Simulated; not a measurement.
# Timings for C15H15Br3CrN3: PBE, B3LYP and more

C15H15Br3CrN3 has 37 atoms, and is taken here with a charge of +1 and with spin multiplicity 3, which need not be its ground state. A run at the B3LYP-D4/def2-TZVP level (837 basis functions) took 34 s, on one NVIDIA H100 GPU and 2 threads of an AMD EPYC 7R13 (Zen 3), building on an earlier run. Every run below took under a minute.

Neighbour distances include: Cr–Br 2.44 to 2.45 Å, Cr–N 2.14 to 2.19 Å, C–N 1.35 Å, C–C 1.40 Å. Single points, computed with an electronic-structure code. Settings: def2-TZVP (837 functions); unrestricted; no search from other starts; density fitting; started from an earlier run. Each one ran with one NVIDIA H100 GPU and 2 threads of an AMD EPYC 7R13 (Zen 3).
- PBE-D4: 42 s; energy −9509.79914 hartree
- r²SCAN-D4: 40 s; energy −9511.59247 hartree
- B3LYP-D4: 34 s; energy −9512.24111 hartree
- BHLYP-D4: 27 s; energy −9511.56644 hartree
- r²SCANh-D4: 51 s; energy −9511.52588 hartree

No ratio to PBE-D4 is drawn for the higher levels, because of a start from an earlier run. ⟨S²⟩ of the unrestricted determinant reaches 3.05, against 2.00 for a pure spin state.

The B3LYP-D4 run was launched with `dft run in.yaml --threads 2 --pin off --events-out ev --progress --plain --max-ram 32768MiB --backend cuda --devices 0, --max-vram 18GiB`.

Times are wall-clock times, each measured once on a shared host, where other jobs can slow it. Other jobs may have used the GPU too. The program was a development build of December 2026, and later builds may differ in speed. Results belong to these settings; their convergence is not shown here.
